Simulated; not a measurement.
# How long does r²SCAN take for C3H11AlOS?

C3H11AlOS (SMILES C[S][AlH2-][O+](C)C) has 17 atoms, and is taken here as neutral and with spin multiplicity 1. A run at the r²SCAN-D4/def2-SVP level (147 basis functions) finished in 4.5 s, on 2 threads of an Arm Neoverse V1. Every run below took under ten seconds.

Neighbour distances include: Al–S 2.21 Å, C–S 1.82 Å, Al–O 1.87 Å, C–O 1.41 to 1.42 Å. Single points, run with an electronic-structure code. Each run used 2 threads of an Arm Neoverse V1.

| Method | Basis | Energy (hartree) | HOMO–LUMO gap (eV) | Wall time | Notes |
| --- | --- | --- | --- | --- | --- |
| r²SCAN-D4 | def2-SVP (147 functions) | −836.28092 | 4.79 | 4.5 s | no search from other starts |
| HF | STO-3G (49 functions) | −824.69834 | – | 0.30 s |  |

No cost ratio is given, since the runs differ in settings.

The r²SCAN-D4/def2-SVP run was launched with `dft run input.yaml --threads 2 --pin off --max-ram 6090MiB --events-out events.jsonl --progress --plain --runs-dir runs`.

Times are wall-clock times, each measured once on a shared host, where other jobs can slow it. The times of the program are those of a development build of December 2026. Unless noted, its times include a search for a lower state from other starts. The results hold for the settings shown, and need not be converged.
